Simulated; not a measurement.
# VSF3: results and run times by method

VSF3 has 5 atoms, and is taken here with a charge of +1 and with spin multiplicity 2. A run at the PBE0-D4/def2-TZVP level (175 basis functions) took 58 s, on 4 threads of an Arm Neoverse V1, building on an earlier run. Every run below took under a minute.

Neighbour distances: V–S 2.00 Å, V–F 1.70 Å. Single points, computed with an electronic-structure code. Settings: def2-TZVP (175 functions); unrestricted; no search from other starts; started from an earlier run. Each run used 4 threads of an Arm Neoverse V1.
- PBE-D4: 8.0 s; energy −1641.04224 hartree
- r²SCAN-D4: 35 s; energy −1641.51758 hartree
- PBE0-D4: 58 s; energy −1641.01157 hartree

No ratio to PBE-D4 is drawn for r²SCAN-D4 or PBE0-D4, because of a start from an earlier run.

The PBE0-D4 run was launched with `dft run in.yaml --threads 4 --pin off --events-out ev --progress --plain --max-ram 3916MiB`.

Times are wall-clock times, each measured once on a host shared with other jobs, which makes it rough. The times of the program are those of a development build of December 2026. Results belong to these settings; their convergence is not shown here.
